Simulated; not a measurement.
# The cost of calculations on CFNSi

CFNSi (SMILES FC1=[Si]=N1) has 4 atoms, and is taken here as neutral and with spin multiplicity 1. A run at the r²SCAN-D4/def2-SVP level (60 basis functions) took 0.76 s, on 2 threads of an Arm Neoverse V2. Every run below took under ten seconds.

Neighbour distances: Si–N 1.85 Å, Si–C 1.86 Å, C–F 1.33 Å, C–N 1.28 Å. Single points, computed with an electronic-structure code. Each one ran with 2 threads of an Arm Neoverse V2.

| Method | Basis | Energy (hartree) | Wall time | Notes |
| --- | --- | --- | --- | --- |
| r²SCAN-D4 | def2-SVP (60 functions) | −481.75280 | 0.76 s | no search from other starts |
| HF | STO-3G (24 functions) | −474.69336 | 0.08 s |  |

No ratio is drawn from the two times, since the runs differ in settings.

The r²SCAN-D4/def2-SVP run was launched with `dft run input.yaml --threads 2 --pin off --max-ram 4350MiB --events-out events.jsonl --progress --plain --runs-dir runs`.

Each time is the wall time of a single run on a host shared with other jobs, which makes it rough. The times of the program are those of a development build of December 2026. Unless noted, its times include a search for a lower state from other starts. The results hold for the settings shown, and need not be converged.
